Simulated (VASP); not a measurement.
# Mg2MoAl3S8 at 3 levels of theory: results, times and hardware

The system is a crystal of composition Mg2MoAl3S8. A run at the r²SCAN level (14 atoms, 5×5×5 k mesh) took 33 min in VASP, with 1 MPI rank on an Intel Xeon (Emerald Rapids).

Cell: 14 atoms, space group R-3m, edges of 7.335 Å, angles of 59.2°, 19.55 Å³ per atom. Single points with forces, stress, populations and field gradients, run with VASP 6.6.1. Settings: plane waves to 520 eV with PAW (Al, Mg, Mo_sv, S); a 5×5×5 k mesh; spin-polarised.
- PBE: 13 min with 1 MPI rank on an Intel Xeon; gap 0.77 eV, pressure −0.1 GPa, largest force 0.035 eV/Å, net moment 3.00 μB
- PBEsol: 12 min with 1 MPI rank on an Intel Xeon; gap 0.61 eV, pressure −2.5 GPa, largest force 0.205 eV/Å, net moment 3.00 μB
- r²SCAN: 33 min with 1 MPI rank on an Intel Xeon (Emerald Rapids); gap 1.55 eV, pressure −1.3 GPa, largest force 0.116 eV/Å, net moment 3.00 μB

No ratio to PBE is drawn for r²SCAN, since the runs differ in hardware. The gap is 0.78 eV wider with r²SCAN than with PBE. The time of r²SCAN includes a first step with PBE, which took 10 min.

Each step of the r²SCAN run was launched with `mpirun -np 1 vasp_std > vasp.out`.

Times are wall-clock times, each measured once on a host shared with other jobs, which makes it rough. Gaps are read on the k mesh, which can miss the band edges. Results belong to these settings; their convergence is not shown here.
